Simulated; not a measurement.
The cost of calculations on C5H9BS

C5H9BS (SMILES BSCCCC#C) has 16 atoms, and is taken here as neutral and with spin multiplicity 1. A run at the r²SCAN-D4/def2-SVP level (147 basis functions) finished in 1.7 s, on 4 threads of an Arm Neoverse V2. Every run below took under ten seconds.

Neighbour distances include: C–S 1.84 Å, B–S 1.75 Å, C–C 1.20 to 1.53 Å, C–H 1.05 to 1.09 Å. Single points, run with an electronic-structure code. Each one ran with 4 threads of an Arm Neoverse V2.

Method     Basis                     Energy (hartree)  Wall time  Notes
r²SCAN-D4  def2-SVP (147 functions)  −618.47313        1.7 s      no search from other starts
HF         STO-3G (48 functions)     −609.76251        0.18 s

No ratio is drawn from the two times, since the runs differ in settings.

The r²SCAN-D4/def2-SVP run was launched with:
    dft run input.yaml --threads 4 --pin off --max-ram 7830MiB --events-out events.jsonl --progress --plain --runs-dir runs

Times are wall-clock times, each measured once on a host shared with other jobs, which makes it rough. The times of the program are those of a development build of December 2026. Unless noted, its times include a search for a lower state from other starts. The results hold for the settings shown, and need not be converged.
